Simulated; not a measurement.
# What PBE and B2PLYP cost for CH2Al

CH2Al has 4 atoms, and is taken here as neutral and with spin multiplicity 6, which need not be its ground state. A run at the B2PLYP/def2-QZVPP level (187 basis functions) took 11 s, on one NVIDIA H100 GPU and 2 threads of an AMD EPYC 7R13 (Zen 3). Every run below took under a minute.

Neighbour distances: Al–C 1.92 Å, Al–H 1.58 Å. Single points, run with an electronic-structure code.

| Method | Basis | Energy (hartree) | Correlation energy (hartree) | Wall time | Hardware | Notes |
| --- | --- | --- | --- | --- | --- | --- |
| BLYP | def2-QZVPP (187 functions) | −281.33188 | – | 12 s | 1 × NVIDIA H100 + 2 threads, AMD EPYC 7R13 (Zen 3) | unrestricted |
| PBE | def2-QZVPP (187 functions) | −281.15473 | – | 11 s | 1 × NVIDIA H100 + 2 threads, AMD EPYC 7R13 (Zen 3) | unrestricted |
| B97M-V | def2-QZVPP (187 functions) | −281.28889 | – | 9.0 s | 1 × NVIDIA H100 + 2 threads, AMD EPYC 7R13 (Zen 3) | unrestricted |
| r²SCAN | def2-QZVPP (187 functions) | −281.30558 | – | 11 s | 1 × NVIDIA H100 + 2 threads, AMD EPYC 7R13 (Zen 3) | unrestricted |
| HF | def2-QZVPP (187 functions) | −280.62875 | – | 9.0 s | 1 thread, AMD EPYC 7R13 (Zen 3) | unrestricted |
| B3LYP | def2-QZVPP (187 functions) | −281.36564 | – | 8.0 s | 1 × NVIDIA H100 + 2 threads, AMD EPYC 7R13 (Zen 3) | unrestricted |
| PBE0 | def2-QZVPP (187 functions) | −281.17998 | – | 8.5 s | 1 × NVIDIA H100 + 2 threads, AMD EPYC 7R13 (Zen 3) | unrestricted |
| ωB97M-V | def2-QZVPP (187 functions) | −281.29098 | – | 13 s | 1 × NVIDIA H100 + 2 threads, AMD EPYC 7R13 (Zen 3) | unrestricted |
| B2PLYP | def2-QZVPP (187 functions) | −281.18318 | – | 11 s | 1 × NVIDIA H100 + 2 threads, AMD EPYC 7R13 (Zen 3) | 6 frozen orbitals; unrestricted |
| MP2 | cc-pVDZ (42 functions) | −280.70548 | −0.11284 | 3.9 s | 1 thread, Intel Xeon at 2.5 GHz | 6 frozen orbitals; restricted open-shell |
| RPA@PBE | cc-pVDZ (42 functions) | −280.86345 | −0.28599 | 10 s | 1 thread, Intel Xeon at 2.5 GHz | 6 frozen orbitals; unrestricted |

No ratio to PBE/def2-QZVPP is drawn for the higher levels, because of different hardware or settings or searches for a lower state. A busy host probably lengthened the run of MP2/cc-pVDZ.

The B2PLYP/def2-QZVPP run was launched with `dft run in.yaml --threads 2 --pin off --events-out ev --progress --plain --max-ram 24576MiB --backend cuda --devices 0, --max-vram 18GiB`.

Each time is the wall time of a single run on a shared host, where other jobs can slow it. Other jobs may have used the GPU too. The program was a development build of December 2026, and later builds may differ in speed. Unless noted, its times include a search for a lower state from other starts. The results hold for the settings shown, and need not be converged.
